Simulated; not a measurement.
# Timings for C3H7BO2Si: r²SCAN, CCSD(T) and more

C3H7BO2Si (SMILES C=C1COB(O)[SiH2]1) has 14 atoms, and is taken here as neutral and with spin multiplicity 1. A run at the CCSD(T)/def2-SVP level (137 basis functions) needed 17 s, on 4 threads of an Arm Neoverse V2.

Neighbour distances include: Si–C 1.89 Å, B–Si 2.02 Å, C–O 1.42 Å, B–O 1.35 to 1.37 Å. Single points, run with an electronic-structure code. Each one ran with 4 threads of an Arm Neoverse V2.
- MP2 (def2-TZVPP, 326 functions; 11 frozen orbitals): 6.6 s; energy −582.38430 hartree, correlation energy −1.16725 hartree
- CCSD(T) (def2-SVP, 137 functions; 11 frozen orbitals): 17 s; energy −581.80718 hartree, correlation energy −1.03079 hartree

No ratio is drawn from the two times, since the runs differ in settings.

Another geometry was used too. Neighbour distances include: Si–C 1.91 Å, B–Si 1.97 Å, C–O 1.41 Å, B–O 1.35 to 1.36 Å. Single point, computed with an electronic-structure code. Settings: def2-SVP (137 functions); no search from other starts. r²SCAN-D4 took 1.4 s on 4 threads of an Arm Neoverse V2. Result: energy −582.88229 hartree.

The CCSD(T)/def2-SVP run was launched with `dft run input.yaml --threads 4 --pin off --max-ram 7830MiB --events-out events.jsonl --progress --plain --runs-dir runs`.

Each time is the wall time of a single run on a shared host, where other jobs can slow it. The program was a development build of December 2026, and later builds may differ in speed. Unless noted, its times include a search for a lower state from other starts. The results hold for the settings shown, and need not be converged.
